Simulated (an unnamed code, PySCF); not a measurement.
# What CCSD(T) cost for C7H9O

C7H9O (SMILES COC1=CC=CC[CH+]1) has 17 atoms, and is taken here with a charge of +1 and with spin multiplicity 1. A run at the CCSD(T)/def2-SVP level (157 basis functions) finished in 53 s in the unnamed code, on 4 threads of an Arm Neoverse V1.

Neighbour distances: C–O 1.32 to 1.42 Å, C–C 1.37 to 1.46 Å, C–H 1.08 to 1.10 Å. NMR calculations, computed with PySCF 2.14.0 (with in-house routines). Settings: density fitting. Hardware for each run: 1 thread of an Arm Neoverse V1.

| Method | Basis | Mean C shielding (ppm) | Mean H shielding (ppm) | HOMO–LUMO gap (eV) | Notes |
| --- | --- | --- | --- | --- | --- |
| PBE | 6-31G* (130 functions) | 69.7 | 25.82 | 1.70 |  |
| PBE0 | pcSseg-1 (181 functions) | 49.9 | 24.97 | 3.47 | also field gradients and a triplet excitation |

Another geometry was used too. Neighbour distances: C–O 1.33 to 1.43 Å, C–C 1.38 to 1.47 Å, C–H 1.09 to 1.12 Å. Single points, computed with the unnamed code. Hardware for each run: 4 threads of an Arm Neoverse V1.

| Method | Basis | Energy (hartree) | Correlation energy (hartree) | Wall time | Notes |
| --- | --- | --- | --- | --- | --- |
| MP2 | def2-TZVPP (374 functions) | −346.35601 | −1.33677 | 13 s | 8 frozen orbitals |
| CCSD(T) | def2-SVP (157 functions) | −345.83485 | −1.20270 | 53 s | 8 frozen orbitals |

No ratio is drawn from the two times, since the runs differ in settings.

Neighbour distances: C–O 1.32 to 1.42 Å, C–C 1.37 to 1.46 Å, C–H 1.08 to 1.10 Å. Single point, computed with the unnamed code. Settings: def2-SVP (157 functions); no search from other starts. r²SCAN-D4 took 2.2 s on 4 threads of an Arm Neoverse V1. Result: energy −346.62282 hartree.

The CCSD(T)/def2-SVP run was launched with `dft run input.yaml --threads 4 --pin off --max-ram 7830MiB --events-out events.jsonl --progress --plain --runs-dir runs`.

Each time is the wall time of a single run on a shared host, where other jobs can slow it. The times of the unnamed code are those of a development build of December 2026. Unless noted, its times include a search for a lower state from other starts. The results hold for the settings shown, and need not be converged.
